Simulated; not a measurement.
# The cost of calculations on C3H3ClN2S

C3H3ClN2S (SMILES Cc1nc(Cl)ns1) has 10 atoms, and is taken here as neutral and with spin multiplicity 1. A run at the CCSD(T)/def2-SVP level (121 basis functions) finished in 23 s, on 2 threads of an Arm Neoverse V1. Every run below took under a minute.

Neighbour distances include: C–Cl 1.72 Å, N–S 1.67 Å, C–S 1.75 Å, C–N 1.31 to 1.36 Å. Single points, run with an electronic-structure code. Each one ran with 2 threads of an Arm Neoverse V1.
- PBE0 (def2-SVPD, 178 functions; also forces): 7.8 s; energy −1083.05648 hartree, HOMO–LUMO gap 6.08 eV, dipole 3.65 D
- MP2 (def2-TZVPP, 281 functions; 15 frozen orbitals): 12 s; energy −1082.60930 hartree, correlation energy −1.23897 hartree
- CCSD(T) (def2-SVP, 121 functions; 15 frozen orbitals): 23 s; energy −1081.87272 hartree, correlation energy −1.06625 hartree

No ratio to PBE0/def2-SVPD is drawn for MP2/def2-TZVPP or CCSD(T)/def2-SVP, since the runs differ in settings.

Another geometry was used too. Neighbour distances include: C–Cl 1.69 Å, N–S 1.63 Å, C–S 1.75 Å, C–N 1.29 to 1.35 Å. Single point, run with an electronic-structure code. Settings: def2-SVP (121 functions); no search from other starts. r²SCAN-D4 took 3.3 s on 2 threads of an Arm Neoverse V1. Result: energy −1083.39735 hartree.

The CCSD(T)/def2-SVP run was launched with `dft run input.yaml --threads 2 --pin off --max-ram 4350MiB --events-out events.jsonl --progress --plain --runs-dir runs`.

Times are wall-clock times, each measured once on a host shared with other jobs, which makes it rough. The times of the program are those of a development build of December 2026. Unless noted, its times include a search for a lower state from other starts. The results hold for the settings shown, and need not be converged.
